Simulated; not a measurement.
# CrIn31O48 at 2 levels of theory: results, times and hardware

The system is a supercell of composition CrIn31O48 with a charge of +3 per cell. A run at the HSE06 level (80 atoms, 1×1×1 shifted k mesh) took 46 s, on one NVIDIA GB300 GPU and 8 threads of an Arm Neoverse V2.

Cell: 80 atoms, edges of 10.161 Å, angles of 90°, 13.12 Å³ per atom. Single point with forces, populations and analysis of states, computed with an electronic-structure code. Settings: plane waves to 420 eV with PAW; a 1×1×1 shifted k mesh; no spin polarisation; symmetry off. HSE06 took 46 s on one NVIDIA GB300 GPU and 8 threads of an Arm Neoverse V2. Result: gap 2.00 eV, largest force 0.978 eV/Å.

The forces show that the atoms are well away from equilibrium.

Starting cell: 80 atoms, edges of 10.161 Å, angles of 90°, 13.12 Å³ per atom. Its atoms' positions may differ from those above. Relaxation of the atoms, computed with an electronic-structure code. Further output: populations. Settings: plane waves to 420 eV with PAW; a 1×1×1 shifted k mesh; no spin polarisation; symmetry off. PBEsol took 13 s on one NVIDIA GB300 GPU and 8 threads of an Arm Neoverse V2. Result: gap 1.01 eV.

The HSE06 run was launched with `dft run in.yaml --threads 8 --pin off --max-ram 118750MiB --runs-dir r --events-out ev --progress --plain --backend cuda --devices 0,`.

Each time is the wall time of a single run on a shared host, where other jobs can slow it. Other jobs may have used the GPU too. The program was a development build of December 2026, and later builds may differ in speed. Gaps lie between the cell's highest filled and lowest empty level on the k mesh. Results belong to these settings; their convergence is not shown here.
